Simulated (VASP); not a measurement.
# What PBE and HSE06 cost for NpO2

The system is a crystal of composition NpO2. A run at the HSE06 level (3 atoms, 4×4×4 k mesh) needed 32 min in VASP, with 1 MPI rank on an Intel Xeon Platinum 8559C (Emerald Rapids).

Cell: 3 atoms, space group Fm-3m, edges of 3.842 Å, angles of 60°, 13.37 Å³ per atom. Single points, computed with VASP 6.6.1.

| Method | Basis | k mesh | Gap (eV) | Pressure (GPa) | Net moment (μB) | Wall time | Hardware | Notes |
| --- | --- | --- | --- | --- | --- | --- | --- | --- |
| LDA | PAW (Np, O), 520 eV | 4×4×4 | none | −22.9 | – | 5.0 s | 1 MPI rank, AMD EPYC 9R45 (Zen 5) | no spin polarisation |
| PBE | PAW (Np, O), 520 eV | 4×4×4 | none | −11.3 | – | 16 s | 1 MPI rank, Intel Xeon Platinum 8259CL (Cascade Lake) | no spin polarisation |
| r²SCAN+U | PAW (Np, O), 800 eV | 6×6×6 | 3.94 | 7.1 | 3.00 | 2.6 min | 1 MPI rank, Intel Xeon Platinum 8488C (Sapphire Rapids) | U = 5 eV on Np; spin-polarised; also populations |
| HSE06 | PAW (Np, O), 640 eV | 4×4×4 | 2.75 | −3.0 | 3.00 | 32 min | 1 MPI rank, Intel Xeon Platinum 8559C (Emerald Rapids) | spin-polarised; also populations |
| HSE06 | PAW (Np, O), 520 eV | 5×5×5 | 2.91 | −2.8 | 3.00 | 22 min | 4 MPI ranks, Intel Xeon Platinum 8488C (Sapphire Rapids) | spin-polarised; also populations |
| r²SCAN0 | PAW (Np, O), 800 eV | 5×5×5 | 4.42 | −3.1 | 3.00 | 78 min | 1 × NVIDIA H100 + 1 MPI rank, AMD EPYC 7R13 (Zen 3) | spin-polarised; also populations |

No ratio to PBE is drawn for the higher levels, since the runs differ in hardware and settings. The times of r²SCAN+U, HSE06 (4×4×4 mesh), HSE06 (5×5×5 mesh) and r²SCAN0 include a first step with PBE, which took 48 s, 23 s, 15 s and 58 s.

The starting cell is the same as above. Relaxations of cell and atoms, run with VASP 6.6.1. Further output: populations. Settings: plane waves to 600 eV with PAW (Np, O); spin-polarised.

| Method | k mesh | Relaxed volume (Å³/atom) | Gap (eV) | Net moment (μB) | Wall time | Hardware |
| --- | --- | --- | --- | --- | --- | --- |
| revPBE | 9×9×9 | 13.30 | none | 3.00 | 2.7 min | 1 MPI rank, AMD EPYC 9R14 (Zen 4) |
| r²SCAN | 8×8×8 | 13.30 | 0.71 | 3.00 | 3.6 min | 1 MPI rank, Intel Xeon 6975P-C (Granite Rapids) |

No cost ratio is given, since the runs differ in hardware and settings.

Each step of the HSE06 (4×4×4 mesh) run was launched with `mpirun -np 1 vasp_std > vasp.out`.

Times are wall-clock times, each measured once on a shared host, where other jobs can slow it. Other jobs may have used the GPU too. Gaps are read on the k mesh, which can miss the band edges. The 4×4×4 mesh is coarse, and a denser one would cost more. Some runs may not have reached the lowest state. Results belong to these settings; their convergence is not shown here.
